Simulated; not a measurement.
# Timings for B5H5: B3LYP and HSE06

B5H5 has 10 atoms, and is taken here with a charge of −3 and with spin multiplicity 2. A run at the HSE06/def2-mTZVP level (110 basis functions) took 55 s, on 4 threads of an Intel Xeon at 2.5 GHz. Every run below took under a minute.

Neighbour distances: B–B 1.68 to 1.82 Å, B–H 1.22 to 1.23 Å. Single points with forces, run with an electronic-structure code. Settings: unrestricted. Each one ran with 4 threads of an Intel Xeon at 2.5 GHz.
- B3LYP-D3(BJ) (6-31G*, 80 functions; no search from other starts; scalar-relativistic): 23 s; energy −126.62499 hartree
- HSE06 (def2-mTZVP, 110 functions; density fitting): 55 s; energy −126.61349 hartree

No cost ratio is given, since the runs differ in settings.

The HSE06/def2-mTZVP run was launched with `dft run in.yaml --threads 4 --pin off --events-out ev --progress --plain --max-ram 3916MiB`.

Each time is the wall time of a single run on a host shared with other jobs, which makes it rough. The program was a development build of December 2026, and later builds may differ in speed. Unless noted, its times include a search for a lower state from other starts. Results belong to these settings; their convergence is not shown here.
